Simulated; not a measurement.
# MoI4: results and run times by method

MoI4 has 5 atoms, and is taken here with a charge of −1 and with spin multiplicity 4, which need not be its ground state. A run at the PBE0-D4/def2-TZVPD level (276 basis functions) took 2.6 min, on 4 threads of an Intel Xeon Platinum 8375C (Ice Lake). Every run below took under five minutes.

Neighbour distances: Mo–I 2.59 Å. Single points, computed with an electronic-structure code. Settings: def2-TZVPD (276 functions); unrestricted; no search from other starts; core potential. Each one ran with 4 threads of an Intel Xeon Platinum 8375C (Ice Lake).

| Method | Energy (hartree) | Wall time | Notes |
| --- | --- | --- | --- |
| PBE-D4 | −1259.31839 | 45 s | started from an earlier run |
| r²SCAN-D4 | −1259.83957 | 64 s | started from an earlier run |
| PBE0-D4 | −1259.38384 | 2.6 min |  |

No ratio to PBE-D4 is drawn for r²SCAN-D4 or PBE0-D4, because of different settings or a start from an earlier run.

The PBE0-D4 run was launched with `dft run in.yaml --threads 4 --pin off --events-out ev --progress --plain --max-ram 8704MiB`.

Times are wall-clock times, each measured once on a shared host, where other jobs can slow it. The times of the program are those of a development build of December 2026. The results hold for the settings shown, and need not be converged.
